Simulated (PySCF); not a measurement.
Timings for C5H6F4: BHandHLYP, PBE0 and more

C5H6F4 (SMILES CC1CC1(F)C(F)(F)F) has 15 atoms, and is taken here as neutral and with spin multiplicity 1. An NMR calculation at the PBE0/def2-SVP level (156 basis functions) finished in 22 s in PySCF, on 1 thread of an Arm Neoverse V1. Every run below took under a minute.

Neighbour distances: C–F 1.33 to 1.37 Å, C–C 1.50 to 1.51 Å, C–H 1.08 to 1.09 Å. NMR calculations, run with PySCF 2.14.0 (with in-house routines). Settings: density fitting. Hardware for each run: 1 thread of an Arm Neoverse V1.

Method     Basis                     Mean C shielding (ppm)  Mean H shielding (ppm)  HOMO–LUMO gap (eV)  Wall time  Notes
BHandHLYP  cc-pVDZ (156 functions)   148.2                   30.73                   12.26               23 s
PBE0       def2-SVP (156 functions)  144.2                   30.64                   9.99                22 s       also field gradients
ωB97X-D    pcSseg-1 (183 functions)  132.1                   30.30                   13.70               31 s       continuum solvent, dimethylsulfoxide; also field gradients

No ratio to BHandHLYP/cc-pVDZ is drawn for PBE0/def2-SVP or ωB97X-D/pcSseg-1, since the runs differ in settings.

Times are wall-clock times, each measured once on a shared host, where other jobs can slow it. The results hold for the settings shown, and need not be converged.
